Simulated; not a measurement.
# What PBE and CCSD(T) cost for CH5OSi

CH5OSi has 8 atoms, and is taken here with a charge of −1 and with spin multiplicity 1. A run at the CCSD(T)/def2-TZVPPD level (210 basis functions) finished in 95 s, on 2 threads of an Intel Xeon Platinum 8175M (Skylake). Every run below took under five minutes.

Neighbour distances include: Si–C 1.81 Å, C–O 1.37 Å, Si–H 1.50 to 1.53 Å, O–H 0.96 Å. No bond of normal length joins CH3OSi and H2, which come within 2.96 Å. Single points, computed with an electronic-structure code. Settings: def2-TZVPPD (210 functions). Each run used 2 threads of an Intel Xeon Platinum 8175M (Skylake).
- PBE-D4: 3.9 s; energy −405.48456 hartree
- r²SCAN-D4: 6.0 s; energy −405.67034 hartree
- B3LYP-D4: 5.5 s; energy −405.80178 hartree
- PBE0-D4: 4.2 s; energy −405.50522 hartree, HOMO–LUMO gap 3.63 eV
- ωB97M-V: 15 s; energy −405.68297 hartree
- CCSD(T) (7 frozen orbitals): 95 s; energy −405.09661 hartree, correlation energy −0.63028 hartree

At the same numerical settings on the same kind of machine, r²SCAN-D4 took about 1.6 times as long as PBE-D4, ωB97M-V about 3.9 times and CCSD(T) about 25 times. The highest filled level lies above zero in at least one run, where the extra charge is then held only by the finite basis.

The CCSD(T) run was launched with `dft run in.yaml --threads 2 --pin off --events-out ev --progress --plain --max-ram 4352MiB`.

Times are wall-clock times, each measured once on a shared host, where other jobs can slow it. The program was a development build of December 2026, and later builds may differ in speed. Unless noted, its times include a search for a lower state from other starts. The results hold for the settings shown, and need not be converged.
